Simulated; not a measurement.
# How long does HSE06 take for GeSi52?

The system is a supercell of composition GeSi52 with a charge of −2 per cell. A run at the HSE06 level (53 atoms, 1×1×1 shifted k mesh) took 3.0 min, on 8 threads of an Arm Neoverse V2, building on an earlier run.

Cell: 53 atoms, edges of 11.603 Å, angles of 60°, 20.84 Å³ per atom. Single points with forces, run with an electronic-structure code. Settings: spin-polarised; total moment held. Each run used 8 threads of an Arm Neoverse V2.

| Method | Basis | k mesh | Gap (eV) | Largest force (eV/Å) | Net moment (μB) | Wall time | Notes |
| --- | --- | --- | --- | --- | --- | --- | --- |
| r²SCAN | PAW (an earlier set), 500 eV | 2×2×2 shifted | 0.09 | 0.303 | 2.00 | 94 s |  |
| HSE06 | PAW (an earlier set), 420 eV | 1×1×1 shifted | – | 0.579 | – | 3.0 min | started from an earlier run; also populations, field gradients and analysis of states |

No ratio is drawn from the two times, since the runs differ in settings. At one k point in this cell, the results of HSE06 may be off.

The HSE06 run was launched with `dft run input.yaml --threads 8 --pin off --max-ram 18841MiB --backend cpu --events-out ev --progress --plain --runs-dir out`.

Times are wall-clock times, each measured once on a host shared with other jobs, which makes it rough. The times of the program are those of a development build of December 2026. With spin, its times can include a search for a lower state. Gaps lie between the cell's highest filled and lowest empty level on the k mesh. The results hold for the settings shown, and need not be converged.
